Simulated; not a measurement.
# Zn47GeO48 at 3 levels of theory: results, times and hardware

The system is a supercell of composition Zn47GeO48 with a charge of +2 per cell. A run at the HSE06 level (96 atoms, 1×1×1 k mesh) needed 26 s, on one NVIDIA H100 GPU and 4 threads of an AMD EPYC 7R13 (Zen 3), building on an earlier run. Every run below took under a minute.

Cell: 96 atoms, edges of 11.362, 11.362 and 10.588 Å, angles of 90°, 90° and 120°, 12.33 Å³ per atom. Single points with forces, computed with an electronic-structure code. Settings: no spin polarisation. Each run used one NVIDIA H100 GPU and 4 threads of an AMD EPYC 7R13 (Zen 3).

| Method | Basis | k mesh | Gap (eV) | Largest force (eV/Å) | Wall time | Notes |
| --- | --- | --- | --- | --- | --- | --- |
| PBE | PAW (an earlier set), 420 eV | 2×2×2 shifted | 1.46 | 0.050 | 15 s | started from an earlier run; also populations and analysis of states |
| r²SCAN | PAW (an earlier set), 500 eV | 1×1×1 | 1.07 | 0.384 | 8.3 s |  |
| HSE06 | PAW (an earlier set), 420 eV | 1×1×1 | 2.36 | 0.592 | 26 s | started from an earlier run; also populations and analysis of states |

No ratio to PBE is drawn for r²SCAN or HSE06, since the runs differ in settings.

Each time is the wall time of a single run on a shared host, where other jobs can slow it. Other jobs may have used the GPU too. The times of the program are those of a development build of December 2026. Gaps lie between the cell's highest filled and lowest empty level on the k mesh. Results belong to these settings; their convergence is not shown here.
